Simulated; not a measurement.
What r²SCAN and CCSD(T) cost for C3H11GaGe

C3H11GaGe (SMILES C[CH2][Ga]([CH3])[GeH3]) has 16 atoms, and is taken here as neutral and with spin multiplicity 1. A run at the CCSD(T)/def2-SVP level (161 basis functions) finished in 61 s, on 2 threads of an Intel Xeon Platinum 8488C (Sapphire Rapids). Every run below took under five minutes.

Neighbour distances include: Ga–Ge 2.48 Å, Ga–C 1.99 to 2.00 Å, C–C 1.53 Å, Ge–H 1.55 Å. Single points, computed with an electronic-structure code. Each one ran with 2 threads of an Intel Xeon Platinum 8488C (Sapphire Rapids).

Method   Basis                       Energy (hartree)  Correlation energy (hartree)  Wall time  Notes
MP2      def2-TZVPP (343 functions)  −4119.70042       −1.03368                      15 s       21 frozen orbitals
CCSD(T)  def2-SVP (161 functions)    −4118.99567       −0.97073                      61 s       21 frozen orbitals

No ratio is drawn from the two times, since the runs differ in settings.

Another geometry was used too. Neighbour distances include: Ga–Ge 2.48 Å, Ga–C 2.05 to 2.07 Å, C–C 1.53 Å, Ge–H 1.52 Å. Single point, run with an electronic-structure code. Settings: def2-SVP (161 functions); no search from other starts. r²SCAN-D4 took 2.7 s on 2 threads of an Intel Xeon Platinum 8488C (Sapphire Rapids). Result: energy −4122.10261 hartree, HOMO–LUMO gap 4.13 eV.

The CCSD(T)/def2-SVP run was launched with:
    dft run input.yaml --threads 2 --pin off --max-ram 5220MiB --events-out events.jsonl --progress --plain --runs-dir runs

Times are wall-clock times, each measured once on a host shared with other jobs, which makes it rough. The times of the program are those of a development build of December 2026. Unless noted, its times include a search for a lower state from other starts. The results hold for the settings shown, and need not be converged.
